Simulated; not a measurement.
# How long does r²SCAN take for BaI2?

The system is a crystal of composition BaI2. A relaxation of cell and atoms at the r²SCAN+rVV10 level (3 atoms, 6×6×4 k mesh) needed 61 s, on 2 threads of an AMD EPYC 7R13 (Zen 3).

Starting cell: 3 atoms, space group P-6m2, edges of 4.786, 4.786 and 8.713 Å, angles of 90°, 90° and 120°, 57.61 Å³ per atom. Relaxation of cell and atoms, computed with an electronic-structure code. Settings: plane waves to 500 eV with PAW; a 6×6×4 k mesh; no spin polarisation. r²SCAN+rVV10 took 61 s on 2 threads of an AMD EPYC 7R13 (Zen 3). Result: relaxed volume 55.92 Å³/atom, gap 3.42 eV.

Starting cell: 12 atoms, space group P1, edges of 9.403, 9.524 and 8.597 Å, angles of 92.7°, 88.5° and 120.1°, 55.43 Å³ per atom. Relaxation of cell and atoms, run with an electronic-structure code. Further output: fields on a grid. Settings: plane waves to 420 eV with PAW; a 3×3×2 k mesh; no spin polarisation. PBEsol took 9.5 s on one NVIDIA H100 GPU and 2 threads of an AMD EPYC 7R13 (Zen 3). Result: relaxed volume 57.48 Å³/atom, gap 3.25 eV.

The r²SCAN+rVV10 run was launched with `dft run input.yaml --threads 2 --pin off --max-ram 20275MiB --backend cpu --events-out ev --progress --plain --runs-dir out`.

Each time is the wall time of a single run on a host shared with other jobs, which makes it rough. Other jobs may have used the GPU too. The program was a development build of December 2026, and later builds may differ in speed. Gaps are read on the k mesh, which can miss the band edges. The results hold for the settings shown, and need not be converged.
